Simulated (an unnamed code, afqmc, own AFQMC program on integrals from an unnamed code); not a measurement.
# What PBE and CCSDT(Q) cost for SiHS2

SiHS2 has 4 atoms, and is taken here as neutral and with spin multiplicity 2. A run at the CCSDT(Q)/cc-pVDZ level (59 basis functions) needed 61 s in the unnamed code, on one NVIDIA H100 GPU and 1 thread of an AMD EPYC 7R13 (Zen 3).

Neighbour distances: Si–S 1.99 Å, Si–H 1.48 Å. No bond of normal length joins SiHS and S, which come within 6.86 Å. The geometry need not be a minimum. Single points, run with the unnamed code. Settings: cc-pVDZ (59 functions); unrestricted.

| Method | Energy (hartree) | Correlation energy (hartree) | Wall time | Hardware | Notes |
| --- | --- | --- | --- | --- | --- |
| PBE | −1085.86149 | – | 31 s | 1 thread, AMD EPYC 7R13 (Zen 3) |  |
| r²SCAN | −1086.27322 | – | 93 s | 1 thread, AMD EPYC 7R13 (Zen 3) |  |
| B3LYP | −1086.41064 | – | 18 s | 1 thread, AMD EPYC 7R13 (Zen 3) |  |
| PBE0 | −1085.95492 | – | 18 s | 1 thread, AMD EPYC 7R13 (Zen 3) |  |
| ωB97M-V | −1086.28783 | – | 67 s | 1 thread, AMD EPYC 7R13 (Zen 3) |  |
| B2PLYP | −1085.95828 | – | 27 s | 1 thread, AMD EPYC 7R13 (Zen 3) | 15 frozen orbitals |
| CCSDT(Q) | −1084.86317 | −0.34853 | 61 s | 1 × NVIDIA H100 + 1 thread, AMD EPYC 7R13 (Zen 3) | 15 frozen orbitals |

No ratio to PBE is drawn for the higher levels, because of different hardware or searches for a lower state. ⟨S²⟩ of the unrestricted determinant reaches 1.79, against 0.75 for a pure spin state.

The geometry is the same as above. Single point, computed with afqmc (an in-house AFQMC program). Settings: cc-pVDZ (59 functions); unrestricted; 17 correlated electrons; integrals made beforehand. AFQMC/CISD (phaseless, with the CISD trial state; statistical error 0.27 millihartree) result: energy −1084.86127 hartree.

Another geometry was used too. Neighbour distances: Si–S 1.99 Å, Si–H 1.48 Å. Single points, computed with the unnamed code. Settings: def2-TZVPP (140 functions); unrestricted. Each one ran with 2 threads of an Arm Neoverse V1.

| Method | Energy (hartree) | Correlation energy (hartree) | Wall time | Notes |
| --- | --- | --- | --- | --- |
| PBE-D4 | −1086.04356 | – | 6.0 s |  |
| CCSD(T) | −1085.11890 | −0.49710 | 50 s | 15 frozen orbitals |

No cost ratio is given, since the runs differ in settings. The T1 diagnostic reaches 0.059, so coupled cluster is less dependable here than usual.

The CCSDT(Q)/cc-pVDZ run was launched with `dft run in.yaml --threads 1 --pin off --events-out ev --progress --plain --max-ram 16896MiB --backend cuda --devices 0, --max-vram 18GiB`.

Each time is the wall time of a single run on a shared host, where other jobs can slow it. Other jobs may have used the GPU too. The times of the unnamed code are those of a development build of December 2026. Unless noted, its times include a search for a lower state from other starts. Results belong to these settings; their convergence is not shown here.
